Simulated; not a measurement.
Si40H17OCl7: results and run times by method

The system is a slab of composition Si40H17OCl7. A run at the HSE06-D3(BJ) level (65 atoms, 1×1×1 k mesh) needed 10 s, on one NVIDIA H100 GPU and 4 threads of an AMD EPYC 7R13 (Zen 3). Every run below took under a minute.

Cell: 65 atoms, edges of 10.862, 10.862 and 24.070 Å, angles of 90°. Single points, computed with an electronic-structure code. Settings: a 1×1×1 k mesh; no spin polarisation. Each one ran with one NVIDIA H100 GPU and 4 threads of an AMD EPYC 7R13 (Zen 3).

Method         Basis        Gap (eV)  Largest force (eV/Å)  Wall time  Notes
PBE            PAW, 420 eV  1.38      0.300                 4.4 s      also forces
revPBE-D3(BJ)  PAW, 420 eV  1.43      0.305                 4.2 s      also forces
r²SCAN         PAW, 500 eV  1.63      0.484                 6.7 s      also forces
HSE06-D3(BJ)   PAW, 420 eV  2.13      –                     10 s

No ratio to PBE is drawn for r²SCAN or HSE06-D3(BJ), since the runs differ in settings. From PBE to HSE06-D3(BJ) the gap goes from 1.38 to 2.13 eV.

Each time is the wall time of a single run on a host shared with other jobs, which makes it rough. Other jobs may have used the GPU too. The times of the program are those of a development build of December 2026. Gaps lie between the cell's highest filled and lowest empty level on the k mesh. The results hold for the settings shown, and need not be converged.
